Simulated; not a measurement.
# The cost of calculations on Li2H

Li2H has 3 atoms, and is taken here with a charge of +1 and with spin multiplicity 5, which need not be its ground state. A run at the CCSD(T)/def2-TZVPP level (52 basis functions) needed 0.50 s, on 4 threads of an AMD EPYC 7B13 (Zen 3), building on an earlier run. Every run below took under ten seconds.

No bond of normal length joins Li, Li and H, which come within 5.37 Å. Single points, run with an electronic-structure code. Settings: unrestricted; no search from other starts. Hardware for each run: 4 threads of an AMD EPYC 7B13 (Zen 3).

| Method | Basis | Energy (hartree) | Correlation energy (hartree) | Wall time | Notes |
| --- | --- | --- | --- | --- | --- |
| LDA | def2-TZVP (34 functions) | −13.03882 | – | 0.15 s | started from an earlier run |
| PBE-D4 | def2-TZVP (34 functions) | −13.26709 | – | 0.25 s | started from an earlier run |
| r²SCAN-D4 | def2-TZVP (34 functions) | −13.26079 | – | 0.60 s | started from an earlier run |
| HF | STO-3G (11 functions) | −12.84643 | – | 0.10 s |  |
| B3LYP-D4 | def2-TZVP (34 functions) | −13.26489 | – | 0.25 s | started from an earlier run |
| BHLYP-D4 | def2-TZVP (34 functions) | −13.16859 | – | 0.25 s | started from an earlier run |
| ωB97M-V | def2-TZVP (34 functions) | −13.16099 | – | 0.61 s | started from an earlier run |
| B2PLYP | def2-TZVP (34 functions) | −13.16315 | – | 0.30 s | no frozen orbitals; started from an earlier run |
| MP2 | def2-TZVP (34 functions) | −13.10388 | −0.03173 | 0.15 s | no frozen orbitals; started from an earlier run |
| RPA@PBE | def2-TZVP (34 functions) | −13.49694 | −0.53672 | 0.30 s | no frozen orbitals; started from an earlier run |
| CCSD(T) | def2-TZVPP (52 functions) | −13.11260 | −0.03876 | 0.50 s | no frozen orbitals; started from an earlier run |

No ratio to PBE-D4/def2-TZVP is drawn for the higher levels, because of different settings or a start from an earlier run.

The CCSD(T)/def2-TZVPP run was launched with `dft run in.yaml --threads 4 --pin off --events-out ev --progress --plain --max-ram 3916MiB`.

Times are wall-clock times, each measured once on a shared host, where other jobs can slow it. The program was a development build of December 2026, and later builds may differ in speed. The results hold for the settings shown, and need not be converged.
